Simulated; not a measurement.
# How long does PBE0 take for Na2Cl2?

Na2Cl2 has 4 atoms, and is taken here as neutral and with spin multiplicity 1. A run at the PBE0-D4/def2-TZVP level (138 basis functions) needed 1.6 s, on 4 threads of an Arm Neoverse V1, building on an earlier run. Every run below took under ten seconds.

Neighbour distances: Na–Cl 2.65 Å. Single points, computed with an electronic-structure code. Settings: def2-TZVP (138 functions); no search from other starts; started from an earlier run. Hardware for each run: 4 threads of an Arm Neoverse V1.
- PBE-D4: 1.2 s; energy −1244.54094 hartree, HOMO–LUMO gap 1.24 eV
- r²SCAN-D4: 2.7 s; energy −1245.03439 hartree, HOMO–LUMO gap 2.13 eV
- PBE0-D4: 1.6 s; energy −1244.64667 hartree, HOMO–LUMO gap 3.00 eV

No ratio to PBE-D4 is drawn for r²SCAN-D4 or PBE0-D4, because of a start from an earlier run.

The PBE0-D4 run was launched with `dft run in.yaml --threads 4 --pin off --events-out ev --progress --plain --max-ram 3916MiB`.

Each time is the wall time of a single run on a host shared with other jobs, which makes it rough. The program was a development build of December 2026, and later builds may differ in speed. The results hold for the settings shown, and need not be converged.
